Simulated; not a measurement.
# How long does r²SCAN take for EuGa2?

The system is a crystal of composition EuGa2. A relaxation of cell and atoms at the r²SCAN level (3 atoms, 9×9×8 k mesh) finished in 66 s, on 8 threads of an Intel Xeon Platinum 8175M (Skylake). Every run below took under five minutes.

Starting cell: 3 atoms, space group P6/mmm, edges of 4.302, 4.302 and 4.658 Å, angles of 90°, 90° and 120°, 24.88 Å³ per atom. Relaxations of cell and atoms, computed with an electronic-structure code. Further output: populations. Settings: spin-polarised.
- PBE (plane waves to 420 eV with PAW; 10×10×8 mesh): 67 s on 2 threads of an Arm Neoverse V2; relaxed volume 23.94 Å³/atom, no gap, net moment 6.97 μB
- PBEsol (plane waves to 420 eV with PAW; 9×9×8 mesh): 30 s on 8 threads of an Arm Neoverse V2; relaxed volume 21.45 Å³/atom, no gap, net moment 7.10 μB
- r²SCAN (plane waves to 500 eV with PAW; 9×9×8 mesh; also fields on a grid): 66 s on 8 threads of an Intel Xeon Platinum 8175M (Skylake); relaxed volume 23.78 Å³/atom, no gap, net moment 7.01 μB

No ratio to PBE is drawn for r²SCAN, since the runs differ in hardware and settings.

The r²SCAN run was launched with `dft run input.yaml --threads 8 --pin off --max-ram 14336MiB --backend cpu --events-out ev --progress --plain --runs-dir out`.

Times are wall-clock times, each measured once on a host shared with other jobs, which makes it rough. The times of the program are those of a development build of December 2026. With spin, its times can include a search for a lower state. Some runs may not have reached the lowest state. The results hold for the settings shown, and need not be converged.
